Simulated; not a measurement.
# The cost of calculations on CH6GeISi

CH6GeISi (SMILES [CH2]1[SiH2][I+][GeH2]1) has 10 atoms, and is taken here with a charge of +1 and with spin multiplicity 1. A run at the CCSD(T)/def2-SVP level (120 basis functions) needed 20 s, on 2 threads of an Intel Xeon at 2.7 GHz. Every run below took under a minute.

Neighbour distances include: Ge–I 2.68 Å, Si–I 2.59 Å, Ge–C 1.95 Å, Si–C 1.88 Å. Single points, run with an electronic-structure code. Settings: core potential. Each one ran with 2 threads of an Intel Xeon at 2.7 GHz.
- PBE0 (def2-TZVPD, 247 functions; also forces): 16 s; energy −2705.29646 hartree, HOMO–LUMO gap 6.29 eV
- MP2 (def2-TZVPP, 255 functions; 19 frozen orbitals): 13 s; energy −2703.17683 hartree, correlation energy −1.03510 hartree
- CCSD(T) (def2-SVP, 120 functions; 19 frozen orbitals): 20 s; energy −2702.35331 hartree, correlation energy −0.63793 hartree

No ratio to PBE0/def2-TZVPD is drawn for MP2/def2-TZVPP or CCSD(T)/def2-SVP, since the runs differ in settings.

Another geometry was used too. Neighbour distances include: Ge–I 2.59 Å, Si–I 2.79 Å, Ge–C 2.02 Å, Si–C 1.91 Å. Single point, computed with an electronic-structure code. Settings: def2-SVP (120 functions); no search from other starts; core potential. r²SCAN-D4 took 3.6 s on 2 threads of an Intel Xeon at 2.7 GHz. Result: energy −2705.34843 hartree.

The CCSD(T)/def2-SVP run was launched with `dft run input.yaml --threads 2 --pin off --max-ram 4350MiB --events-out events.jsonl --progress --plain --runs-dir runs`.

Times are wall-clock times, each measured once on a shared host, where other jobs can slow it. The times of the program are those of a development build of December 2026. Unless noted, its times include a search for a lower state from other starts. Results belong to these settings; their convergence is not shown here.
